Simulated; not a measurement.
# The cost of calculations on Al4P

Al4P has 5 atoms, and is taken here with a charge of +1 and with spin multiplicity 1. A run at the CCSD(T)/def2-TZVPP level (210 basis functions) finished in 24 s, on 4 threads of an Arm Neoverse V1, building on an earlier run. Every run below took under a minute.

Neighbour distances: Al–P 2.27 to 2.54 Å, Al–Al 2.58 to 2.94 Å. Single points, run with an electronic-structure code. Settings: no search from other starts; started from an earlier run. Each run used 4 threads of an Arm Neoverse V1.

| Method | Basis | Energy (hartree) | Correlation energy (hartree) | HOMO–LUMO gap (eV) | Wall time | Notes |
| --- | --- | --- | --- | --- | --- | --- |
| BLYP-D4 | def2-TZVP (185 functions) | −1310.91551 | – | 1.12 | 1.9 s |  |
| revPBE-D4 | def2-TZVP (185 functions) | −1310.62170 | – | 1.09 | 1.9 s |  |
| r²SCAN-D4 | def2-TZVP (185 functions) | −1310.71916 | – | 1.16 | 4.3 s |  |
| HSE06-D4 | def2-TZVP (185 functions) | −1310.25810 | – | 1.67 | 3.1 s |  |
| PBE0-D4 | def2-TZVP (185 functions) | −1310.28637 | – | 2.36 | 3.2 s |  |
| MP2 | def2-TZVP (185 functions) | −1308.57285 | −0.38962 | – | 2.6 s | 25 frozen orbitals |
| CCSD(T) | def2-TZVPP (210 functions) | −1308.64668 | −0.46307 | – | 24 s | 25 frozen orbitals |

No ratio to BLYP-D4/def2-TZVP is drawn for the higher levels, because of different settings or a start from an earlier run.

The CCSD(T)/def2-TZVPP run was launched with `dft run in.yaml --threads 4 --pin off --events-out ev --progress --plain --max-ram 4787MiB`.

Each time is the wall time of a single run on a host shared with other jobs, which makes it rough. The times of the program are those of a development build of December 2026. Results belong to these settings; their convergence is not shown here.
